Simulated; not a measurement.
# The cost of calculations on PbF4

The system is a crystal of composition PbF4. A run at the HSE06 level (5 atoms, 6×6×6 k mesh) needed 76 s, on one NVIDIA H100 GPU and 2 threads of an AMD EPYC 7R13 (Zen 3).

Cell: 5 atoms, space group I4/mmm, edges of 4.903 Å, angles of 128.3°, 128.3° and 76.2°, 14.11 Å³ per atom. Single points with forces and stress, computed with an electronic-structure code. Settings: no spin polarisation.

| Method | Basis | k mesh | Gap (eV) | Pressure (GPa) | Largest force (eV/Å) | Wall time | Hardware | Notes |
| --- | --- | --- | --- | --- | --- | --- | --- | --- |
| PBE | PAW, 420 eV | 8×8×8 | 2.15 | 6.6 | 0.383 | 4.0 s | 2 threads, AMD EPYC 7R13 (Zen 3) | also bands on a path |
| r²SCAN | PAW, 500 eV | 6×6×6 | 2.70 | 1.1 | 0.026 | 6.0 s | 4 threads, Arm Neoverse N1 | also fields on a grid |
| HF | PAW, 420 eV | 6×6×6 | 12.68 | −5.3 | 1.401 | 47 s | 1 × NVIDIA H100 + 2 threads, AMD EPYC 7R13 (Zen 3) | also bands on a path |
| HSE06 | PAW, 420 eV | 6×6×6 | 3.84 | 0.6 | 0.431 | 76 s | 1 × NVIDIA H100 + 2 threads, AMD EPYC 7R13 (Zen 3) | also bands on a path |
| PBE0 | PAW, 420 eV | 6×6×6 | 4.59 | 0.5 | 0.434 | 44 s | 1 × NVIDIA H100 + 2 threads, AMD EPYC 7R13 (Zen 3) | also bands on a path |

No ratio to PBE is drawn for r²SCAN, HSE06 or PBE0, since the runs differ in hardware and settings.

Starting cell: 5 atoms, space group I4/mmm, edges of 4.968 Å, angles of 128.8°, 128.8° and 75.3°, 14.50 Å³ per atom. Relaxations of cell and atoms, run with an electronic-structure code. Settings: no spin polarisation.

| Method | Basis | k mesh | Relaxed volume (Å³/atom) | Gap (eV) | Wall time | Hardware |
| --- | --- | --- | --- | --- | --- | --- |
| PBE | PAW (an earlier set), 420 eV | 10×10×10 | 17.11 | 2.04 | 47 s | 4 threads, Intel Xeon Platinum 8488C (Sapphire Rapids) |
| r²SCAN | PAW (an earlier set), 500 eV | 8×8×8 | 14.70 | 2.72 | 24 s | 4 threads, Arm Neoverse V1 |

No ratio is drawn from the two times, since the runs differ in hardware and settings.

The r²SCAN (relaxation) run was launched with `dft run input.yaml --threads 4 --pin off --max-ram 10240MiB --backend cpu --events-out ev --progress --plain --runs-dir out`.

Each time is the wall time of a single run on a shared host, where other jobs can slow it. Other jobs may have used the GPU too. The program was a development build of December 2026, and later builds may differ in speed. Gaps are read on the k mesh, which can miss the band edges. The results hold for the settings shown, and need not be converged.
